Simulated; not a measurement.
# Timings for C7H5F: r²SCAN, CCSD(T) and more

C7H5F (SMILES C#CC1C=CC(F)=C1) has 13 atoms, and is taken here as neutral and with spin multiplicity 1. A run at the CCSD(T)/def2-SVP level (137 basis functions) took 28 s, on 4 threads of an Arm Neoverse V1. Every run below took under a minute.

Neighbour distances: C–F 1.33 Å, C–C 1.21 to 1.52 Å, C–H 1.07 to 1.11 Å. Single points, computed with an electronic-structure code. Each one ran with 4 threads of an Arm Neoverse V1.

| Method | Basis | Energy (hartree) | Correlation energy (hartree) | Wall time | Notes |
| --- | --- | --- | --- | --- | --- |
| MP2 | def2-TZVPP (318 functions) | −368.77996 | −1.32992 | 8.1 s | 8 frozen orbitals |
| CCSD(T) | def2-SVP (137 functions) | −368.19806 | −1.16971 | 28 s | 8 frozen orbitals |

No cost ratio is given, since the runs differ in settings.

Another geometry was used too. Neighbour distances: C–F 1.34 Å, C–C 1.20 to 1.51 Å, C–H 1.05 to 1.10 Å. Single point, computed with an electronic-structure code. Settings: def2-SVP (137 functions); no search from other starts. r²SCAN-D4 took 2.0 s on 4 threads of an Arm Neoverse V1. Result: energy −368.99231 hartree.

The CCSD(T)/def2-SVP run was launched with `dft run input.yaml --threads 4 --pin off --max-ram 7830MiB --events-out events.jsonl --progress --plain --runs-dir runs`.

Each time is the wall time of a single run on a shared host, where other jobs can slow it. The program was a development build of December 2026, and later builds may differ in speed. Unless noted, its times include a search for a lower state from other starts. Results belong to these settings; their convergence is not shown here.
